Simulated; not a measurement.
# Sr3S4: results and run times by method

Sr3S4 has 7 atoms, and is taken here with a charge of −1 and with spin multiplicity 2. A run at the RPA@PBE/def2-TZVPD level (283 basis functions) needed 18 s, on 4 threads of an AMD EPYC 7B13 (Zen 3), building on an earlier run. Every run below took under a minute.

Neighbour distances: Sr–Sr 3.50 to 3.80 Å, Sr–S 2.64 to 3.13 Å. Single points, computed with an electronic-structure code. Settings: def2-TZVPD (283 functions); unrestricted; no search from other starts; core potential; started from an earlier run. Hardware for each run: 4 threads of an AMD EPYC 7B13 (Zen 3).

| Method | Energy (hartree) | Correlation energy (hartree) | Wall time | Notes |
| --- | --- | --- | --- | --- |
| PBE-D4 | −1684.69539 | – | 9.5 s | also forces |
| r²SCAN-D4 | −1685.31079 | – | 19 s |  |
| PBE0-D4 | −1684.79537 | – | 22 s |  |
| B2PLYP | −1684.61815 | – | 22 s | 20 frozen orbitals |
| MP2 | −1682.82485 | −1.20703 | 20 s | 20 frozen orbitals |
| RPA@PBE | −1683.45338 | −1.92865 | 18 s | 20 frozen orbitals |

No ratio to PBE-D4 is drawn for the higher levels, since the runs differ in settings.

The RPA@PBE run was launched with `dft run in.yaml --threads 4 --pin off --events-out ev --progress --plain --max-ram 4787MiB`.

Times are wall-clock times, each measured once on a host shared with other jobs, which makes it rough. The program was a development build of December 2026, and later builds may differ in speed. The results hold for the settings shown, and need not be converged.
